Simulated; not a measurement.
# C2H8BClSi at 2 levels of theory: results, times and hardware

C2H8BClSi (SMILES CB(Cl)C[SiH3]) has 13 atoms, and is taken here as neutral and with spin multiplicity 3, which need not be its ground state. A run at the PBE0/def2-SVPD level (175 basis functions) finished in 14 s, on 2 threads of an Arm Neoverse V1. Every run below took under a minute.

Neighbour distances include: B–Cl 1.79 Å, Si–C 1.91 Å, B–C 1.56 to 1.57 Å, Si–H 1.49 Å. Single point, run with an electronic-structure code. Settings: def2-SVPD (175 functions); unrestricted. PBE0 took 14 s on 2 threads of an Arm Neoverse V1. Result: energy −854.72247 hartree.

Another geometry was used too. Neighbour distances include: B–Cl 1.72 Å, Si–C 1.92 Å, B–C 1.56 to 1.58 Å, Si–H 1.46 to 1.47 Å. Single point, computed with an electronic-structure code. Settings: def2-SVP (118 functions); unrestricted; no search from other starts. r²SCAN-D4 took 5.1 s on 2 threads of an Arm Neoverse V1. Result: energy −855.00217 hartree.

The PBE0/def2-SVPD run was launched with `dft run input.yaml --threads 2 --pin off --max-ram 4350MiB --events-out events.jsonl --progress --plain --runs-dir runs`.

Times are wall-clock times, each measured once on a shared host, where other jobs can slow it. The times of the program are those of a development build of December 2026. Unless noted, its times include a search for a lower state from other starts. Results belong to these settings; their convergence is not shown here.
